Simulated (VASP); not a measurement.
# The cost of calculations on Rb2Sb2O3

The system is a crystal of composition Rb2Sb2O3. A run at the r²SCAN level (7 atoms, 7×7×7 k mesh) took 24 min in VASP, with 1 MPI rank on an Intel Xeon.

Cell: 7 atoms, space group R-3m, edges of 6.163, 6.163 and 6.217 Å, angles of 119.7°, 119.7° and 60°, 23.96 Å³ per atom. Single point with forces and stress, computed with VASP 6.6.1. Settings: plane waves to 600 eV with PAW (O, Rb_sv, Sb); a 5×5×5 k mesh; no spin polarisation. PBEsol took 2.2 min with 1 MPI rank on an Intel Xeon Platinum 8275CL (Skylake/Cascade Lake). Result: no gap, pressure −0.7 GPa, largest force 1.003 eV/Å.

The forces show that the atoms are well away from equilibrium.

Another cell: 7 atoms, space group R-3m, edges of 6.072, 6.072 and 6.124 Å, angles of 119.7°, 119.7° and 60°, 22.90 Å³ per atom. Single point with forces, stress and fields on a grid, run with VASP 6.6.1. Settings: plane waves to 660 eV with PAW (O, Rb_sv, Sb); a 7×7×7 k mesh; no spin polarisation. r²SCAN took 24 min with 1 MPI rank on an Intel Xeon. Result: no gap, pressure 1.7 GPa, largest force 2.001 eV/Å.

The forces show that the atoms are well away from equilibrium. The time of r²SCAN includes a first step with PBE, which took 7.0 min.

Each step of the r²SCAN run was launched with `mpirun -np 1 vasp_std > vasp.out`.

Times are wall-clock times, each measured once on a host shared with other jobs, which makes it rough. Results belong to these settings; their convergence is not shown here.
